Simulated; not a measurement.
The cost of calculations on AlNH3S

AlNH3S (SMILES [NH2][Al][SH]) has 6 atoms, and is taken here as neutral and with spin multiplicity 4, which need not be its ground state. A run at the CCSD(T)/def2-SVPD level (95 basis functions) needed 2.2 min, on 1 thread of an Arm Neoverse N1. Every run below took under five minutes.

Neighbour distances: Al–S 2.21 Å, Al–N 1.77 Å, S–H 1.34 Å, N–H 1.01 Å. Single points, run with an electronic-structure code. Settings: def2-SVPD (95 functions); unrestricted. Hardware for each run: 1 thread of an Arm Neoverse N1.

Method   Energy (hartree)  Correlation energy (hartree)  Wall time  Notes
PBE      −696.44190        –                             33 s
revPBE   −696.67843        –                             34 s
r²SCAN   −696.73610        –                             70 s
HF       −695.31430        –                             30 s
B3LYP    −696.84718        –                             34 s
PBE0     −696.49344        –                             27 s
MP2      −695.63829        −0.32399                      36 s       11 frozen orbitals
CCSD(T)  −695.69316        −0.37886                      2.2 min    11 frozen orbitals

No ratio to PBE is drawn for the higher levels, because of different settings or searches for a lower state. MP2 gives 86 % of the correlation energy of CCSD(T). The T1 diagnostic reaches 0.048, so coupled cluster is less dependable here than usual.

The CCSD(T) run was launched with:
    dft run molecule.yaml --threads 1 --pin off --max-ram 2610MiB --events-out events.jsonl --progress --plain --runs-dir runs

Times are wall-clock times, each measured once on a shared host, where other jobs can slow it. The times of the program are those of a development build of December 2026. Unless noted, its times include a search for a lower state from other starts. The results hold for the settings shown, and need not be converged.
